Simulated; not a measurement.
# The cost of calculations on Ti6Mo

The system is a crystal of composition Ti6Mo. A run at the r²SCAN level (14 atoms, 6×6×4 k mesh) took 3.5 min, on 1 thread of an Intel Xeon 6975P-C (Granite Rapids). Every run below took under five minutes.

Cell: 14 atoms, space group Cmcm, edges of 5.352, 5.352 and 8.694 Å, angles of 90°, 90° and 79.1°, 17.47 Å³ per atom. Single points with forces, stress, bands on a path, DOS, populations and fields on a grid, computed with an electronic-structure code. Settings: a 6×6×4 k mesh; no spin polarisation. Each one ran with 1 thread of an Intel Xeon 6975P-C (Granite Rapids).

| Method | Basis | Gap (eV) | Pressure (GPa) | Largest force (eV/Å) | Wall time |
| --- | --- | --- | --- | --- | --- |
| PBE | PAW, 420 eV | none | 0.0 | 0.003 | 2.1 min |
| r²SCAN | PAW, 500 eV | none | −1.1 | 0.059 | 3.5 min |

No ratio is drawn from the two times, since the runs differ in settings.

The r²SCAN run was launched with `dft run input.yaml --threads 1 --pin off --max-ram 2560MiB --backend cpu --events-out ev --progress --plain --runs-dir out`.

Times are wall-clock times, each measured once on a shared host, where other jobs can slow it. The program was a development build of December 2026, and later builds may differ in speed. Results belong to these settings; their convergence is not shown here.
